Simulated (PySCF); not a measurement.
# Timings for C4H7NO2: KT3 and PBE0

C4H7NO2 (SMILES CN=CC(=O)OC) has 14 atoms, and is taken here as neutral and with spin multiplicity 1. A run at the PBE0/def2-SVP level (133 basis functions) finished in 8.2 s in PySCF, on 1 thread of an Intel Xeon Platinum 8488C (Sapphire Rapids). Every run below took under a minute.

Neighbour distances: C–O 1.21 to 1.42 Å, C–N 1.26 to 1.43 Å, C–C 1.50 Å, C–H 1.09 Å. Single point, computed with PySCF 2.14.0 (with in-house routines). Settings: def2-SVP (133 functions); density fitting; continuum solvent, water. PBE0 took 8.2 s on 1 thread of an Intel Xeon Platinum 8488C (Sapphire Rapids). Result: energy −361.14297 hartree, HOMO–LUMO gap 5.44 eV, dipole 2.06 D.

The geometry is the same as above. NMR calculation with field gradients, run with PySCF 2.14.0 (with in-house routines). Settings: pcSseg-1 (154 functions); density fitting; continuum solvent, water. KT3 took 21 s on 1 thread of an Intel Xeon Platinum 8488C (Sapphire Rapids). Result: mean C shielding 86.9 ppm, mean H shielding 26.87 ppm, HOMO–LUMO gap 3.21 eV.

Times are wall-clock times, each measured once on a shared host, where other jobs can slow it. Results belong to these settings; their convergence is not shown here.
